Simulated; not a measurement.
# C2H5F2Si at 2 levels of theory: results, times and hardware

C2H5F2Si (SMILES FCC[SiH+]F) has 10 atoms, and is taken here with a charge of +1 and with spin multiplicity 1. A run at the r²SCAN-D4/def2-SVP level (99 basis functions) finished in 2.0 s, on 2 threads of an Arm Neoverse V1. Every run below took under ten seconds.

Neighbour distances include: Si–F 1.57 Å, Si–C 1.89 Å, C–F 1.39 Å, C–C 1.54 Å. Single points, run with an electronic-structure code. Each one ran with 2 threads of an Arm Neoverse V1.

| Method | Basis | Energy (hartree) | Wall time | Notes |
| --- | --- | --- | --- | --- |
| r²SCAN-D4 | def2-SVP (99 functions) | −567.66505 | 2.0 s | no search from other starts |
| HF | STO-3G (34 functions) | −559.21597 | 0.20 s |  |

No cost ratio is given, since the runs differ in settings.

The r²SCAN-D4/def2-SVP run was launched with `dft run input.yaml --threads 2 --pin off --max-ram 4350MiB --events-out events.jsonl --progress --plain --runs-dir runs`.

Each time is the wall time of a single run on a host shared with other jobs, which makes it rough. The program was a development build of December 2026, and later builds may differ in speed. Unless noted, its times include a search for a lower state from other starts. The results hold for the settings shown, and need not be converged.
